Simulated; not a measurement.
# Timings for PbSnS2: PBE, HSE06 and more

The system is a crystal of composition PbSnS2. A run at the HSE06 level (8 atoms, 4×4×2 k mesh) needed 3.6 min, on 4 threads of an Arm Neoverse V1. Every run below took under five minutes.

Cell: 8 atoms, space group Pmc2_1, edges of 4.056, 4.341 and 11.473 Å, angles of 90°, 25.25 Å³ per atom. Single points with forces, stress and bands on a path, run with an electronic-structure code. Settings: no spin polarisation. Each run used 4 threads of an Arm Neoverse V1.
- PBE (plane waves to 420 eV with PAW; 6×6×2 mesh): 27 s; gap 0.79 eV, pressure 2.1 GPa, largest force 0.197 eV/Å
- r²SCAN (plane waves to 500 eV with PAW; 6×6×2 mesh): 20 s; gap 1.04 eV, pressure 1.0 GPa, largest force 0.028 eV/Å
- HSE06 (plane waves to 420 eV with PAW; 4×4×2 mesh): 3.6 min; gap 1.40 eV, pressure 0.5 GPa, largest force 0.099 eV/Å
- PBE0 (plane waves to 420 eV with PAW; 4×4×2 mesh): 3.7 min; gap 2.01 eV, pressure 0.4 GPa, largest force 0.115 eV/Å

No ratio to PBE is drawn for r²SCAN, HSE06 or PBE0, since the runs differ in settings.

Starting cell: 8 atoms, space group Pmc2_1, edges of 4.083, 4.245 and 11.443 Å, angles of 90°, 24.79 Å³ per atom. Relaxation of cell and atoms, run with an electronic-structure code. Further output: fields on a grid. Settings: plane waves to 500 eV with PAW; a 6×6×2 k mesh; no spin polarisation. r²SCAN+rVV10 took 3.3 min on 4 threads of an Arm Neoverse V1. Result: relaxed volume 25.25 Å³/atom, gap 1.01 eV.

The HSE06 run was launched with `dft run input.yaml --threads 4 --pin off --max-ram 5529MiB --backend cpu --events-out ev --progress --plain --runs-dir out`.

Times are wall-clock times, each measured once on a shared host, where other jobs can slow it. The program was a development build of December 2026, and later builds may differ in speed. Gaps are read on the k mesh, which can miss the band edges. Results belong to these settings; their convergence is not shown here.
